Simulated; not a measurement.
# What PBE and CCSD(T) cost for Si2N2H7SOF

Si2N2H7SOF (SMILES N[SiH](O)S[SiH](N)F) has 14 atoms, and is taken here as neutral and with spin multiplicity 1. A run at the CCSD(T)/def2-TZVPP level (348 basis functions) finished in 20 s, on one NVIDIA H100 GPU and 2 threads of an AMD EPYC 7R13 (Zen 3).

Neighbour distances include: Si–S 2.11 to 2.17 Å, Si–F 1.62 Å, Si–O 1.63 Å, Si–N 1.69 Å. Single points, computed with an electronic-structure code. Each one ran with one NVIDIA H100 GPU and 2 threads of an AMD EPYC 7R13 (Zen 3).

| Method | Basis | Energy (hartree) | Correlation energy (hartree) | HOMO–LUMO gap (eV) | Dipole (D) | Wall time | Notes |
| --- | --- | --- | --- | --- | --- | --- | --- |
| PBE-D4 | def2-TZVPP (348 functions) | −1265.61449 | – | 5.69 | 1.79 | 5.5 s | also forces |
| r²SCAN-D4 | def2-TZVPP (348 functions) | −1266.17726 | – | 6.41 | 1.81 | 5.5 s | also forces |
| PBE0-D4 | def2-TZVPP (348 functions) | −1265.71218 | – | 7.82 | – | 6.5 s |  |
| ωB97M-V | def2-TZVPP (348 functions) | −1266.24062 | – | 11.64 | 1.85 | 8.5 s | also forces |
| ωB97X-V | def2-TZVPP (348 functions) | −1266.14086 | – | 12.18 | – | 7.0 s |  |
| B2PLYP | def2-TZVPP (348 functions) | −1265.83508 | – | – | – | 11 s | 19 frozen orbitals |
| MP2 | def2-QZVPP (648 functions) | −1264.59438 | −1.44333 | – | – | 12 s | 19 frozen orbitals |
| CCSD(T) | def2-TZVPP (348 functions) | −1264.53705 | −1.43016 | – | – | 20 s | 19 frozen orbitals |

No ratio to PBE-D4/def2-TZVPP is drawn for the higher levels, because of different settings or a GPU on a shared host.

The CCSD(T)/def2-TZVPP run was launched with `dft run in.yaml --threads 2 --pin off --events-out ev --progress --plain --max-ram 32768MiB --backend cuda --devices 0, --max-vram 18GiB`.

Times are wall-clock times, each measured once on a host shared with other jobs, which makes it rough. Other jobs may have used the GPU too. The program was a development build of December 2026, and later builds may differ in speed. Unless noted, its times include a search for a lower state from other starts. Results belong to these settings; their convergence is not shown here.
